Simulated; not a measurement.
# How long does CCSD(T) take for AlSiH3Cl?

AlSiH3Cl has 6 atoms, and is taken here with a charge of −1 and with spin multiplicity 1. A run at the CCSD(T)/def2-TZVPPD level (198 basis functions) finished in 45 s, on 2 threads of an Arm Neoverse V1. Every run below took under a minute.

Neighbour distances: Al–Si 2.37 Å, Cl–H 1.29 Å, Si–H 1.60 Å. No bond of normal length joins AlSiH2 and HCl, which come within 3.83 Å. Single points, run with an electronic-structure code. Settings: def2-TZVPPD (198 functions). Each run used 2 threads of an Arm Neoverse V1.

| Method | Energy (hartree) | Correlation energy (hartree) | HOMO–LUMO gap (eV) | Wall time | Notes |
| --- | --- | --- | --- | --- | --- |
| PBE-D4 | −993.47178 | – | – | 3.3 s |  |
| r²SCAN-D4 | −993.84794 | – | – | 6.0 s |  |
| B3LYP-D4 | −994.00700 | – | – | 4.0 s |  |
| PBE0-D4 | −993.55171 | – | 2.21 | 4.1 s |  |
| ωB97M-V | −993.86491 | – | – | 14 s |  |
| CCSD(T) | −992.56264 | −0.49473 | – | 45 s | 15 frozen orbitals |

With matching settings and hardware, r²SCAN-D4 took about 1.8 times as long as PBE-D4, ωB97M-V about 4.1 times and CCSD(T) about 14 times. The highest filled level lies above zero in at least one run, where the extra charge is then held only by the finite basis.

The CCSD(T) run was launched with `dft run in.yaml --threads 2 --pin off --events-out ev --progress --plain --max-ram 4352MiB`.

Times are wall-clock times, each measured once on a shared host, where other jobs can slow it. The program was a development build of December 2026, and later builds may differ in speed. Unless noted, its times include a search for a lower state from other starts. The results hold for the settings shown, and need not be converged.
